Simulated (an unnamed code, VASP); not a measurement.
# Ti7B14: LDA and r²SCAN

The system is a slab of composition Ti7B14. A relaxation of the atoms at the r²SCAN+rVV10 level (21 atoms, 16×10×1 k mesh) finished in 11 min in the unnamed code, on 4 threads of an Arm Neoverse V1.

Starting cell: 21 atoms, edges of 3.207, 5.243 and 23.081 Å, angles of 90°. Relaxation of the atoms, run with the unnamed code. Further output: fields on a grid. Settings: plane waves to 500 eV with PAW (an earlier set); a 16×10×1 k mesh; no spin polarisation. r²SCAN+rVV10 took 11 min on 4 threads of an Arm Neoverse V1. Result: no gap.

Another structure of this composition, at the start: 21 atoms, edges of 3.168, 5.179 and 22.970 Å, angles of 90°. Relaxation of the atoms, computed with VASP 6.6.1. Settings: plane waves to 450 eV with PAW (B, Ti_sv); an 8×5×1 k mesh; no spin polarisation; LDA. Result: no gap.

The r²SCAN+rVV10 run was launched with `dft run input.yaml --threads 4 --pin off --max-ram 12288MiB --backend cpu --events-out ev --progress --plain --runs-dir out`.

Times are wall-clock times, each measured once on a shared host, where other jobs can slow it. The times of the unnamed code are those of a development build of December 2026. The results hold for the settings shown, and need not be converged.
